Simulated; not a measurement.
# The cost of calculations on C3H10OSi

C3H10OSi (SMILES CCC(O)[SiH3]) has 15 atoms, and is taken here as neutral and with spin multiplicity 1. A run at the CCSD(T)/def2-TZVPP level (306 basis functions) took 14 min, on 4 threads of an Arm Neoverse V2.

Neighbour distances include: Si–C 1.90 Å, C–O 1.43 Å, C–C 1.52 Å, Si–H 1.49 Å. Single points, run with an electronic-structure code. Each run used 4 threads of an Arm Neoverse V2.

| Method | Basis | Energy (hartree) | Correlation energy (hartree) | HOMO–LUMO gap (eV) | Dipole (D) | Wall time | Notes |
| --- | --- | --- | --- | --- | --- | --- | --- |
| LDA | def2-TZVPP (306 functions) | −482.26995 | – | 5.42 | – | 1.4 s |  |
| BLYP-D4 | def2-TZVPP (306 functions) | −485.05293 | – | 5.48 | – | 2.3 s |  |
| B97M-V | def2-TZVPP (306 functions) | −485.03038 | – | 6.11 | – | 11 s |  |
| r²SCAN-D4 | def2-TZVPP (306 functions) | −484.98607 | – | 6.30 | 1.03 | 5.5 s | also forces |
| HSE06-D4 | def2-TZVPP (306 functions) | −484.76248 | – | 7.02 | – | 3.6 s |  |
| PBE0-D4 | def2-TZVPP (306 functions) | −484.78114 | – | 7.80 | – | 3.4 s |  |
| r²SCAN0-D4 | def2-TZVPP (306 functions) | −484.96345 | – | 8.31 | – | 5.5 s |  |
| PBE-QIDH | def2-TZVPP (306 functions) | −484.66306 | – | – | – | 6.5 s | 9 frozen orbitals |
| MP2 | def2-QZVPP (598 functions) | −484.27403 | −0.96176 | – | – | 32 s | 9 frozen orbitals |
| RPA@PBE | def2-TZVPP (306 functions) | −484.76093 | −1.52563 | – | – | 6.5 s | 9 frozen orbitals |
| CCSD(T) | def2-TZVPP (306 functions) | −484.28647 | −0.99251 | – | – | 14 min | 9 frozen orbitals |

At the same numerical settings on the same kind of machine, PBE-QIDH/def2-TZVPP took about 4.5 times as long as LDA/def2-TZVPP, RPA@PBE/def2-TZVPP about 4.5 times and CCSD(T)/def2-TZVPP about 580 times. No ratio to LDA/def2-TZVPP is drawn for r²SCAN-D4/def2-TZVPP or MP2/def2-QZVPP, since the runs differ in settings.

The CCSD(T)/def2-TZVPP run was launched with `dft run in.yaml --threads 4 --pin off --events-out ev --progress --plain --max-ram 10444MiB`.

Each time is the wall time of a single run on a shared host, where other jobs can slow it. The times of the program are those of a development build of December 2026. Unless noted, its times include a search for a lower state from other starts. Results belong to these settings; their convergence is not shown here.
